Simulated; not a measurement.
# CH4BFO at 2 levels of theory: results, times and hardware

CH4BFO (SMILES CB(O)F) has 8 atoms, and is taken here as neutral and with spin multiplicity 3, which need not be its ground state. A run at the PBE0/def2-TZVPD level (190 basis functions) took 1.9 min, on 1 thread of an Intel Xeon at 2.5 GHz (Skylake/Cascade Lake). Every run below took under five minutes.

Neighbour distances include: B–F 1.35 Å, B–O 1.35 Å, B–C 1.56 Å, O–H 0.97 Å. Single point, run with an electronic-structure code. Settings: def2-TZVPD (190 functions); unrestricted. PBE0 took 1.9 min on 1 thread of an Intel Xeon at 2.5 GHz (Skylake/Cascade Lake). Result: energy −240.10075 hartree.

Another geometry was used too. Neighbour distances include: B–F 1.35 Å, B–O 1.33 Å, B–C 1.58 Å, O–H 0.96 Å. Single point, computed with an electronic-structure code. Settings: def2-SVP (76 functions); unrestricted; no search from other starts. r²SCAN-D4 took 11 s on 1 thread of an Intel Xeon at 2.5 GHz (Skylake/Cascade Lake). Result: energy −239.95364 hartree.

The PBE0/def2-TZVPD run was launched with `dft run input.yaml --threads 1 --pin off --max-ram 2610MiB --events-out events.jsonl --progress --plain --runs-dir runs`.

Each time is the wall time of a single run on a host shared with other jobs, which makes it rough. The program was a development build of December 2026, and later builds may differ in speed. Unless noted, its times include a search for a lower state from other starts. Results belong to these settings; their convergence is not shown here.
